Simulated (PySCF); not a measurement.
# Timings for C4H3S: LDA and M06-2X

C4H3S (SMILES [C]#CCC=S) has 8 atoms, and is taken here as neutral and with spin multiplicity 2. A run at the M06-2X/def2-TZVP level (179 basis functions) finished in 4.5 min in PySCF, on 1 thread of an Intel Xeon at 2.5 GHz. Every run below took under five minutes.

Neighbour distances: C–S 1.61 Å, C–C 1.21 to 1.50 Å, C–H 1.10 to 1.11 Å. Single points, run with PySCF 2.14.0 (with in-house routines). Settings: def2-TZVP (179 functions); unrestricted; density fitting. Hardware for each run: 1 thread of an Intel Xeon at 2.5 GHz.

| Method | Energy (hartree) | Dipole (D) | Wall time |
| --- | --- | --- | --- |
| LDA | −549.47695 | 2.99 | 73 s |
| M06-2X | −552.17387 | 3.11 | 4.5 min |

No cost ratio is given, since the runs differ in settings.

Times are wall-clock times, each measured once on a shared host, where other jobs can slow it. The results hold for the settings shown, and need not be converged.
